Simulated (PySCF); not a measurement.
# C6H9F3OS: results and run times by method

C6H9F3OS (SMILES COC1CCSC1C(F)(F)F) has 20 atoms, and is taken here as neutral and with spin multiplicity 1. An NMR calculation at the PBE0/pcSseg-1 level (239 basis functions) needed 51 s in PySCF, on 1 thread of an Intel Xeon Platinum 8581C (Emerald Rapids).

Neighbour distances include: C–S 1.82 to 1.83 Å, C–F 1.34 Å, C–O 1.40 to 1.41 Å, C–C 1.51 to 1.54 Å. NMR calculation, run with PySCF 2.14.0 (with in-house routines). Settings: pcSseg-1 (239 functions); density fitting. PBE0 took 51 s on 1 thread of an Intel Xeon Platinum 8581C (Emerald Rapids). Result: mean C shielding 119.7 ppm, mean H shielding 28.56 ppm, HOMO–LUMO gap 7.31 eV.

Another geometry was used too. Neighbour distances include: C–S 1.82 Å, C–F 1.33 to 1.35 Å, C–O 1.41 Å, C–C 1.52 to 1.55 Å. Single point, run with PySCF 2.14.0 (with in-house routines). Settings: 6-31+G* (220 functions); density fitting; continuum solvent, benzene. r²SCAN took 33 s on 1 thread of an Intel Xeon Platinum 8581C (Emerald Rapids). Result: energy −1006.67111 hartree, HOMO–LUMO gap 5.39 eV, dipole 4.27 D.

Times are wall-clock times, each measured once on a host shared with other jobs, which makes it rough. Results belong to these settings; their convergence is not shown here.
